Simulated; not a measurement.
The cost of calculations on C2H5BN

C2H5BN (SMILES [BH3-]N=C=C) has 9 atoms, and is taken here with a charge of −1 and with spin multiplicity 1. A run at the r²SCAN-D4/def2-SVPD level (120 basis functions) took 1.7 s, on 2 threads of an Intel Xeon Platinum 8259CL (Cascade Lake). Every run below took under ten seconds.

Neighbour distances include: C–N 1.19 Å, C–C 1.32 Å, B–N 1.53 Å, C–H 1.08 Å. Single points, computed with an electronic-structure code. Each one ran with 2 threads of an Intel Xeon Platinum 8259CL (Cascade Lake).

Method     Basis                      Energy (hartree)  Wall time  Notes
r²SCAN-D4  def2-SVPD (120 functions)  −158.61500        1.7 s      no search from other starts
HF         STO-3G (25 functions)      −155.66824        0.16 s

No cost ratio is given, since the runs differ in settings.

The r²SCAN-D4/def2-SVPD run was launched with:
    dft run input.yaml --threads 2 --pin off --max-ram 4350MiB --events-out events.jsonl --progress --plain --runs-dir runs

Times are wall-clock times, each measured once on a host shared with other jobs, which makes it rough. The times of the program are those of a development build of December 2026. Unless noted, its times include a search for a lower state from other starts. Results belong to these settings; their convergence is not shown here.
